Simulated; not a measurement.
# What PBE and CCSDT(Q) cost for AlBP

AlBP has 3 atoms, and is taken here as neutral and with spin multiplicity 2. A run at the CCSDT(Q)/cc-pVTZ level (98 basis functions) finished in 42 s, on one NVIDIA H100 GPU and 2 threads of an AMD EPYC 7R13 (Zen 3). Every run below took under a minute.

Neighbour distances: B–P 1.67 Å, Al–B 2.00 Å. Single points, run with an electronic-structure code. Settings: cc-pVTZ (98 functions).

| Method | Energy (hartree) | Correlation energy (hartree) | Dipole (D) | Wall time | Hardware | Notes |
| --- | --- | --- | --- | --- | --- | --- |
| PBE | −608.21847 | – | – | 7.0 s | 1 × NVIDIA H100 + 2 threads, AMD EPYC 7R13 (Zen 3) | unrestricted |
| r²SCAN | −608.47478 | – | 4.91 | 6.0 s | 1 × NVIDIA H100 + 2 threads, AMD EPYC 7R13 (Zen 3) | unrestricted; also forces |
| HF | −607.26507 | – | – | 15 s | 1 thread, AMD EPYC 7R13 (Zen 3) | unrestricted |
| B3LYP | −608.58497 | – | – | 6.5 s | 1 × NVIDIA H100 + 2 threads, AMD EPYC 7R13 (Zen 3) | unrestricted |
| CAM-B3LYP | −608.52124 | – | – | 4.9 s | 1 × NVIDIA H100 + 2 threads, AMD EPYC 7R13 (Zen 3) | unrestricted |
| ωB97M-V | −608.49145 | – | 5.74 | 5.5 s | 1 × NVIDIA H100 + 2 threads, AMD EPYC 7R13 (Zen 3) | unrestricted; also forces |
| B2PLYP | −608.27964 | – | – | 7.5 s | 1 × NVIDIA H100 + 2 threads, AMD EPYC 7R13 (Zen 3) | 11 frozen orbitals; unrestricted |
| RPA@PBE | −607.73270 | −0.51877 | – | 13 s | 1 × NVIDIA H100 + 2 threads, AMD EPYC 7R13 (Zen 3) | 11 frozen orbitals; unrestricted |
| CCSD(T) | −607.58067 | −0.33898 | – | 17 s | 1 × NVIDIA H100 + 2 threads, AMD EPYC 7R13 (Zen 3) | 11 frozen orbitals; restricted open-shell; also forces |
| CCSDT(Q) | −607.58474 | −0.34304 | – | 42 s | 1 × NVIDIA H100 + 2 threads, AMD EPYC 7R13 (Zen 3) | 11 frozen orbitals; restricted open-shell |

No ratio to PBE is drawn for the higher levels, because of different settings or searches for a lower state. ⟨S²⟩ of the unrestricted determinant reaches 1.76, against 0.75 for a pure spin state. CCSDT(Q) lies 4.07 millihartree below CCSD(T). The T1 diagnostic reaches 0.054, so coupled cluster is less dependable here than usual.

The CCSDT(Q) run was launched with `dft run in.yaml --threads 2 --pin off --events-out ev --progress --plain --max-ram 24576MiB --backend cuda --devices 0, --max-vram 18GiB`.

Each time is the wall time of a single run on a host shared with other jobs, which makes it rough. Other jobs may have used the GPU too. The program was a development build of December 2026, and later builds may differ in speed. Unless noted, its times include a search for a lower state from other starts. The results hold for the settings shown, and need not be converged.
